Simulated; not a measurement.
CH3AlOSi at 6 levels of theory: results, times and hardware

CH3AlOSi has 7 atoms, and is taken here as neutral and with spin multiplicity 1. A run at the CCSD(T)/def2-TZVPP level (188 basis functions) took 37 s, on 2 threads of an Arm Neoverse V1.

Neighbour distances include: Al–Si 2.64 Å, Si–O 1.97 Å, Al–O 1.81 Å, Si–C 1.75 Å. Single points, run with an electronic-structure code. Settings: def2-TZVPP (188 functions). Each one ran with 2 threads of an Arm Neoverse V1.

Method     Energy (hartree)  Correlation energy (hartree)  HOMO–LUMO gap (eV)  Wall time  Notes
PBE-D4     −646.71015        –                             –                   2.3 s
r²SCAN-D4  −647.00700        –                             –                   4.7 s
B3LYP-D4   −647.17526        –                             –                   2.6 s
PBE0-D4    −646.75881        –                             4.89                2.9 s
ωB97M-V    −647.05244        –                             –                   10 s
CCSD(T)    −646.02314        −0.63484                      –                   37 s       12 frozen orbitals

On like hardware and at like settings, r²SCAN-D4 took about 2.0 times as long as PBE-D4, ωB97M-V about 4.3 times and CCSD(T) about 16 times.

The CCSD(T) run was launched with:
    dft run in.yaml --threads 2 --pin off --events-out ev --progress --plain --max-ram 4352MiB

Times are wall-clock times, each measured once on a shared host, where other jobs can slow it. The program was a development build of December 2026, and later builds may differ in speed. Unless noted, its times include a search for a lower state from other starts. Results belong to these settings; their convergence is not shown here.
